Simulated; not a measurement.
# The cost of calculations on C2H2Cl3F3OSn

C2H2Cl3F3OSn (SMILES FC(F)(F)C[O][Sn]([Cl])([Cl])[Cl]) has 12 atoms, and is taken here as neutral and with spin multiplicity 1. A run at the CCSD(T)/def2-TZVPP level (390 basis functions) took 59 s, on one NVIDIA H100 GPU and 4 threads of an AMD EPYC 7R13 (Zen 3).

Neighbour distances include: Sn–Cl 2.28 to 2.29 Å, Sn–O 1.94 Å, C–F 1.33 to 1.34 Å, C–O 1.40 Å. Single points, run with an electronic-structure code. Settings: core potential. Each run used one NVIDIA H100 GPU and 4 threads of an AMD EPYC 7R13 (Zen 3).

| Method | Basis | Energy (hartree) | Correlation energy (hartree) | HOMO–LUMO gap (eV) | Dipole (D) | Wall time | Notes |
| --- | --- | --- | --- | --- | --- | --- | --- |
| BLYP-D4 | def2-TZVPP (390 functions) | −2047.37106 | – | 3.61 | – | 8.0 s |  |
| revPBE-D4 | def2-TZVPP (390 functions) | −2047.14291 | – | 3.69 | – | 6.0 s |  |
| B97M-V | def2-TZVPP (390 functions) | −2046.99365 | – | 4.42 | – | 9.5 s |  |
| r²SCAN-D4 | def2-TZVPP (390 functions) | −2047.27262 | – | 4.19 | 1.73 | 12 s | also forces |
| HSE06-D4 | def2-TZVPP (390 functions) | −2046.54279 | – | 5.42 | – | 12 s |  |
| PBE0-D4 | def2-TZVPP (390 functions) | −2046.58670 | – | 6.20 | – | 8.5 s |  |
| ωB97X-V | def2-TZVPP (390 functions) | −2047.10828 | – | 10.86 | – | 10 s |  |
| PBE-QIDH | def2-TZVPP (390 functions) | −2046.07424 | – | – | – | 7.5 s | 25 frozen orbitals |
| MP2 | def2-QZVPP (694 functions) | −2044.95162 | −2.55391 | – | – | 9.5 s | 25 frozen orbitals |
| RPA@PBE | def2-TZVPP (390 functions) | −2045.49366 | −3.29754 | – | – | 8.0 s | 25 frozen orbitals |
| CCSD(T) | def2-TZVPP (390 functions) | −2044.63032 | −2.29416 | – | – | 59 s | 25 frozen orbitals |

No ratio to BLYP-D4/def2-TZVPP is drawn for the higher levels, because of different settings or a GPU on a shared host.

The CCSD(T)/def2-TZVPP run was launched with `dft run in.yaml --threads 4 --pin off --events-out ev --progress --plain --max-ram 66560MiB --backend cuda --devices 0, --max-vram 37GiB`.

Times are wall-clock times, each measured once on a shared host, where other jobs can slow it. Other jobs may have used the GPU too. The times of the program are those of a development build of December 2026. Unless noted, its times include a search for a lower state from other starts. The results hold for the settings shown, and need not be converged.
